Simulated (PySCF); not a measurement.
# Timings for KNa: PBE, CCSD(T) and more

KNa has 2 atoms, and is taken here with a charge of −1 and with spin multiplicity 2. A run at the CCSD(T)/def2-TZVPPD level (71 basis functions) finished in 65 s in PySCF, on 1 thread of an Arm Neoverse V1. Every run below took under five minutes.

Neighbour distances: K–Na 3.05 Å. Single points, run with PySCF 2.14.0. Settings: unrestricted. Each one ran with 1 thread of an Arm Neoverse V1.

| Method | Basis | Energy (hartree) | Correlation energy (hartree) | Wall time | Notes |
| --- | --- | --- | --- | --- | --- |
| BLYP | def2-TZVPPD (71 functions) | −762.21339 | – | 9.3 s |  |
| PBE | def2-TZVPPD (71 functions) | −761.88635 | – | 9.0 s |  |
| M06-L | def2-TZVPPD (71 functions) | −762.17157 | – | 27 s |  |
| r²SCAN | def2-TZVPPD (71 functions) | −762.14347 | – | 21 s |  |
| HF | 3-21G (30 functions) | −757.00412 | – | 0.93 s |  |
| B3LYP | def2-TZVPPD (71 functions) | −762.24809 | – | 9.9 s |  |
| BHLYP | def2-TZVPPD (71 functions) | −762.21303 | – | 11 s |  |
| PBE0 | def2-TZVPPD (71 functions) | −761.94614 | – | 9.6 s |  |
| B2PLYP | def2-TZVPPD (71 functions) | −761.99452 | – | 11 s | 6 frozen orbitals |
| CCSD(T) | def2-TZVPPD (71 functions) | −761.37932 | −0.37653 | 65 s | 6 frozen orbitals |

On like hardware and at like settings, PBE0/def2-TZVPPD took about 1.1 times as long as PBE/def2-TZVPPD, B2PLYP/def2-TZVPPD about 1.2 times and CCSD(T)/def2-TZVPPD about 7.2 times. The highest filled level lies above zero in at least one run, where the extra charge is then held only by the finite basis. ⟨S²⟩ of the unrestricted determinant reaches 1.00, against 0.75 for a pure spin state.

The CCSD(T)/def2-TZVPPD run was launched with `OMP_NUM_THREADS=1 python run.py`.

Times are wall-clock times, each measured once on a host shared with other jobs, which makes it rough. The results hold for the settings shown, and need not be converged.
